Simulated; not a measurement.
The cost of calculations on C4H7Cl

C4H7Cl (SMILES CC1CC1Cl) has 12 atoms, and is taken here as neutral and with spin multiplicity 1. A run at the CCSD(T)/def2-TZVPP level (264 basis functions) took 2.7 min, on 4 threads of an Arm Neoverse V2. Every run below took under five minutes.

Neighbour distances: C–Cl 1.75 Å, C–C 1.49 to 1.50 Å, C–H 1.08 to 1.09 Å. Single points, run with an electronic-structure code. Hardware for each run: 4 threads of an Arm Neoverse V2.

Method     Basis                       Energy (hartree)  Correlation energy (hartree)  HOMO–LUMO gap (eV)  Dipole (D)  Wall time  Notes
LDA        def2-TZVPP (264 functions)  −613.91778        –                             6.07                –           1.2 s
BLYP-D4    def2-TZVPP (264 functions)  −616.80578        –                             6.10                –           2.2 s
B97M-V     def2-TZVPP (264 functions)  −616.76948        –                             6.80                –           9.0 s
r²SCAN-D4  def2-TZVPP (264 functions)  −616.75510        –                             6.72                2.07        4.8 s      also forces
HSE06-D4   def2-TZVPP (264 functions)  −616.52898        –                             7.73                –           3.3 s
LC-ωPBE    def2-TZVPP (264 functions)  −616.66207        –                             13.60               –           2.4 s
PBE0-D4    def2-TZVPP (264 functions)  −616.54718        –                             8.52                –           3.3 s
PBE-QIDH   def2-TZVPP (264 functions)  −616.43400        –                             –                   –           5.5 s      9 frozen orbitals
MP2        def2-QZVPP (508 functions)  −616.03601        −0.93196                      –                   –           30 s       9 frozen orbitals
RPA@PBE    def2-TZVPP (264 functions)  −616.47325        −1.43599                      –                   –           5.0 s      9 frozen orbitals
CCSD(T)    def2-TZVPP (264 functions)  −616.04304        −0.95894                      –                   –           2.7 min    9 frozen orbitals

With matching settings and hardware, PBE-QIDH/def2-TZVPP took about 4.6 times as long as LDA/def2-TZVPP, RPA@PBE/def2-TZVPP about 4.2 times and CCSD(T)/def2-TZVPP about 130 times. No ratio to LDA/def2-TZVPP is drawn for r²SCAN-D4/def2-TZVPP or MP2/def2-QZVPP, since the runs differ in settings.

The CCSD(T)/def2-TZVPP run was launched with:
    dft run in.yaml --threads 4 --pin off --events-out ev --progress --plain --max-ram 10444MiB

Each time is the wall time of a single run on a shared host, where other jobs can slow it. The program was a development build of December 2026, and later builds may differ in speed. Unless noted, its times include a search for a lower state from other starts. The results hold for the settings shown, and need not be converged.
